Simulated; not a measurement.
What r²SCAN and CCSD(T) cost for C7H6S

C7H6S (SMILES C#Cc1sccc1C) has 14 atoms, and is taken here as neutral and with spin multiplicity 1. A run at the CCSD(T)/def2-SVP level (146 basis functions) needed 28 s, on 4 threads of an Arm Neoverse V1.

Neighbour distances: C–S 1.71 to 1.73 Å, C–C 1.22 to 1.49 Å, C–H 1.07 to 1.10 Å. Single points, computed with an electronic-structure code. Each run used 4 threads of an Arm Neoverse V1.

Method   Basis                       Energy (hartree)  Correlation energy (hartree)  Wall time  Notes
MP2      def2-TZVPP (343 functions)  −667.41134        −1.28189                      12 s       12 frozen orbitals
CCSD(T)  def2-SVP (146 functions)    −666.83796        −1.14463                      28 s       12 frozen orbitals

No cost ratio is given, since the runs differ in settings.

Another geometry was used too. Neighbour distances: C–S 1.72 to 1.74 Å, C–C 1.20 to 1.49 Å, C–H 1.05 to 1.09 Å. Single point, run with an electronic-structure code. Settings: def2-SVP (146 functions); no search from other starts. r²SCAN-D4 took 1.9 s on 4 threads of an Arm Neoverse V1. Result: energy −667.96446 hartree.

The CCSD(T)/def2-SVP run was launched with:
    dft run input.yaml --threads 4 --pin off --max-ram 7830MiB --events-out events.jsonl --progress --plain --runs-dir runs

Each time is the wall time of a single run on a shared host, where other jobs can slow it. The times of the program are those of a development build of December 2026. Unless noted, its times include a search for a lower state from other starts. Results belong to these settings; their convergence is not shown here.
